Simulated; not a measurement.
# GaGeNH4 at 3 levels of theory: results, times and hardware

GaGeNH4 has 7 atoms, and is taken here as neutral and with spin multiplicity 1. A run at the CCSD(T)/def2-TZVP level (151 basis functions) took 29 s, on 2 threads of an Intel Xeon Platinum 8259CL (Cascade Lake).

Neighbour distances include: Ga–Ge 2.77 Å, Ge–N 2.02 Å, Ga–N 2.12 Å, Ge–H 1.66 Å. Single points, run with an electronic-structure code. Each run used 2 threads of an Intel Xeon Platinum 8259CL (Cascade Lake).
- PBE0 (def2-TZVPD, 181 functions; also forces): 6.3 s; energy −4058.47504 hartree, HOMO–LUMO gap 4.92 eV, dipole 2.21 D
- CCSD(T) (def2-TZVP, 151 functions; 19 frozen orbitals): 29 s; energy −4056.14217 hartree, correlation energy −0.72369 hartree

No cost ratio is given, since the runs differ in settings.

Another geometry was used too. Neighbour distances include: Ga–Ge 2.98 Å, Ge–N 2.12 Å, Ga–N 2.10 Å, Ge–H 1.61 to 1.74 Å. Single point, computed with an electronic-structure code. Settings: def2-SVP (98 functions); no search from other starts. r²SCAN-D4 took 1.6 s on 2 threads of an Intel Xeon Platinum 8259CL (Cascade Lake). Result: energy −4058.41664 hartree.

The CCSD(T)/def2-TZVP run was launched with `dft run input.yaml --threads 2 --pin off --max-ram 4350MiB --events-out events.jsonl --progress --plain --runs-dir runs`.

Each time is the wall time of a single run on a shared host, where other jobs can slow it. The times of the program are those of a development build of December 2026. Unless noted, its times include a search for a lower state from other starts. The results hold for the settings shown, and need not be converged.
